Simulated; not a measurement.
# Ag4Cu3: results and run times by method

Ag4Cu3 has 7 atoms, and is taken here with a charge of +1 and with spin multiplicity 1. A run at the RPA@PBE/def2-TZVP level (295 basis functions) finished in 35 s, on 4 threads of an Arm Neoverse V2, building on an earlier run. Every run below took under five minutes.

Neighbour distances: Ag–Ag 2.73 to 2.74 Å, Ag–Cu 2.51 to 2.53 Å, Cu–Cu 2.32 to 2.36 Å. Single points, run with an electronic-structure code. Settings: no search from other starts. Each run used 4 threads of an Arm Neoverse V2.

| Method | Basis | Energy (hartree) | Correlation energy (hartree) | HOMO–LUMO gap (eV) | Wall time | Notes |
| --- | --- | --- | --- | --- | --- | --- |
| PBE-D4 | def2-TZVP (295 functions) | −5508.89285 | – | 2.08 | 11 s | core potential; started from an earlier run; also forces |
| r²SCAN-D4 | def2-TZVP (295 functions) | −5509.71026 | – | 2.26 | 21 s | core potential; started from an earlier run |
| HF | STO-3G (162 functions) | −25447.46750 | – | 4.71 | 90 s |  |
| LC-ωPBE | def2-TZVP (295 functions) | −5508.91801 | – | 7.00 | 13 s | core potential; started from an earlier run |
| PBE0-D4 | def2-TZVP (295 functions) | −5508.77609 | – | 3.56 | 24 s | core potential; started from an earlier run |
| PBE-QIDH | def2-TZVP (295 functions) | −5507.39506 | – | – | 36 s | 27 frozen orbitals; core potential; started from an earlier run |
| MP2 | def2-TZVP (295 functions) | −5504.47463 | −3.31477 | – | 25 s | 27 frozen orbitals; core potential; started from an earlier run |
| RPA@PBE | def2-TZVP (295 functions) | −5505.07286 | −4.15363 | – | 35 s | 27 frozen orbitals; core potential; started from an earlier run |

No ratio to PBE-D4/def2-TZVP is drawn for the higher levels, since the runs differ in settings.

The RPA@PBE/def2-TZVP run was launched with `dft run in.yaml --threads 4 --pin off --events-out ev --progress --plain --max-ram 4787MiB`.

Each time is the wall time of a single run on a host shared with other jobs, which makes it rough. The times of the program are those of a development build of December 2026. Results belong to these settings; their convergence is not shown here.
